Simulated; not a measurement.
# CAlClO: results and run times by method

CAlClO has 4 atoms, and is taken here with a charge of −1 and with spin multiplicity 2. A run at the r²SCAN-D4/def2-SVPD level (94 basis functions) took 2.0 s, on 2 threads of an Intel Xeon 6975P-C (Granite Rapids). Every run below took under ten seconds.

Neighbour distances: Al–Cl 2.26 Å, Al–O 1.94 Å, Al–C 2.02 Å, C–O 1.28 Å. Single points, run with an electronic-structure code. Settings: unrestricted. Each one ran with 2 threads of an Intel Xeon 6975P-C (Granite Rapids).

| Method | Basis | Energy (hartree) | Wall time | Notes |
| --- | --- | --- | --- | --- |
| r²SCAN-D4 | def2-SVPD (94 functions) | −815.58405 | 2.0 s | no search from other starts |
| HF | STO-3G (28 functions) | −804.68899 | 0.28 s |  |

No cost ratio is given, since the runs differ in settings. The highest filled level lies above zero in at least one run, where the extra charge is then held only by the finite basis.

The r²SCAN-D4/def2-SVPD run was launched with `dft run input.yaml --threads 2 --pin off --max-ram 4350MiB --events-out events.jsonl --progress --plain --runs-dir runs`.

Times are wall-clock times, each measured once on a host shared with other jobs, which makes it rough. The program was a development build of December 2026, and later builds may differ in speed. Unless noted, its times include a search for a lower state from other starts. The results hold for the settings shown, and need not be converged.
